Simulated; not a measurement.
# How long does CCSD(T) take for CH2ClFMg?

CH2ClFMg has 6 atoms, and is taken here as neutral and with spin multiplicity 1. A run at the CCSD(T)/def2-TZVPP level (164 basis functions) finished in 68 s, on 2 threads of an Arm Neoverse V2. Every run below took under five minutes.

Neighbour distances include: Mg–Cl 2.28 Å, Mg–F 2.08 Å, Mg–C 2.11 Å, F–H 0.97 Å. Single points, run with an electronic-structure code. Settings: def2-TZVPP (164 functions). Each one ran with 2 threads of an Arm Neoverse V2.

| Method | Energy (hartree) | Correlation energy (hartree) | HOMO–LUMO gap (eV) | Wall time | Notes |
| --- | --- | --- | --- | --- | --- |
| PBE-D4 | −798.96254 | – | – | 2.8 s |  |
| r²SCAN-D4 | −799.30001 | – | – | 4.9 s |  |
| B3LYP-D4 | −799.47369 | – | – | 3.3 s |  |
| PBE0-D4 | −799.02194 | – | 2.46 | 3.5 s |  |
| ωB97M-V | −799.35183 | – | – | 24 s |  |
| CCSD(T) | −798.44994 | −0.85893 | – | 68 s | 8 frozen orbitals |

On like hardware and at like settings, r²SCAN-D4 took about 1.8 times as long as PBE-D4, ωB97M-V about 8.4 times and CCSD(T) about 24 times.

The CCSD(T) run was launched with `dft run in.yaml --threads 2 --pin off --events-out ev --progress --plain --max-ram 4352MiB`.

Each time is the wall time of a single run on a host shared with other jobs, which makes it rough. The times of the program are those of a development build of December 2026. Unless noted, its times include a search for a lower state from other starts. The results hold for the settings shown, and need not be converged.
